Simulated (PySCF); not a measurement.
# C4H8S at 2 levels of theory: results, times and hardware

C4H8S (SMILES C#C.CSC) has 13 atoms, and is taken here as neutral and with spin multiplicity 1. An NMR calculation at the PBE0/pcSseg-1 level (132 basis functions) finished in 18 s in PySCF, on 1 thread of an Arm Neoverse V1. Every run below took under a minute.

Neighbour distances: C–S 1.81 Å, C–C 1.19 Å, C–H 1.05 to 1.09 Å. No bond of normal length joins C2H2 and C2H6S, which come within 2.70 Å. NMR calculations with field gradients, run with PySCF 2.14.0 (with in-house routines). Settings: density fitting. Hardware for each run: 1 thread of an Arm Neoverse V1.
- LC-ωPBE (IGLO-II, 171 functions): 35 s; mean C shielding 141.8 ppm, mean H shielding 30.38 ppm, HOMO–LUMO gap 11.59 eV
- PBE0 (pcSseg-1, 132 functions): 18 s; mean C shielding 136.2 ppm, mean H shielding 29.82 ppm, HOMO–LUMO gap 6.63 eV

No cost ratio is given, since the runs differ in settings.

Each time is the wall time of a single run on a shared host, where other jobs can slow it. The results hold for the settings shown, and need not be converged.
